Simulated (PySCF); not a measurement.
C4H12SeSi at 2 levels of theory: results, times and hardware

C4H12SeSi (SMILES CC(C)(C)[Se][SiH3]) has 18 atoms, and is taken here as neutral and with spin multiplicity 1. An NMR calculation at the PBE0/pcSseg-1 level (193 basis functions) took 22 s in PySCF, on 1 thread of an Arm Neoverse V2. Every run below took under a minute.

Neighbour distances include: Si–Se 2.27 Å, C–Se 2.01 Å, C–C 1.52 to 1.53 Å, Si–H 1.49 to 1.50 Å. NMR calculations, run with PySCF 2.14.0 (with in-house routines). Settings: pcSseg-1 (193 functions); density fitting. Each one ran with 1 thread of an Arm Neoverse V2.

Method  Mean C shielding (ppm)  Mean H shielding (ppm)  HOMO–LUMO gap (eV)  Wall time  Notes
KT2     143.1                   28.80                   4.39                32 s
PBE0    145.4                   28.91                   6.63                22 s       continuum solvent, water

No cost ratio is given, since the runs differ in settings.

Times are wall-clock times, each measured once on a host shared with other jobs, which makes it rough. The results hold for the settings shown, and need not be converged.
